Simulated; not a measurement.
# How long does r²SCAN take for KSiPHS?

KSiPHS (SMILES [H][K]1[Si]2[P][S]21) has 5 atoms, and is taken here as neutral and with spin multiplicity 2. A run at the r²SCAN-D4/def2-SVP level (83 basis functions) took 20 s, on 1 thread of an Intel Xeon at 2.5 GHz (Skylake/Cascade Lake). Every run below took under a minute.

Neighbour distances include: K–S 2.98 Å, K–Si 3.23 Å, P–S 2.07 Å, Si–S 2.28 Å. Single points, computed with an electronic-structure code. Settings: unrestricted. Each run used 1 thread of an Intel Xeon at 2.5 GHz (Skylake/Cascade Lake).

| Method | Basis | Energy (hartree) | Wall time | Notes |
| --- | --- | --- | --- | --- |
| r²SCAN-D4 | def2-SVP (83 functions) | −1628.98015 | 20 s | no search from other starts |
| HF | STO-3G (41 functions) | −1609.23174 | 9.9 s |  |

No cost ratio is given, since the runs differ in settings. A busy host probably lengthened the run of HF/STO-3G.

The r²SCAN-D4/def2-SVP run was launched with `dft run input.yaml --threads 1 --pin off --max-ram 2610MiB --events-out events.jsonl --progress --plain --runs-dir runs`.

Each time is the wall time of a single run on a host shared with other jobs, which makes it rough. The times of the program are those of a development build of December 2026. Unless noted, its times include a search for a lower state from other starts. The results hold for the settings shown, and need not be converged.
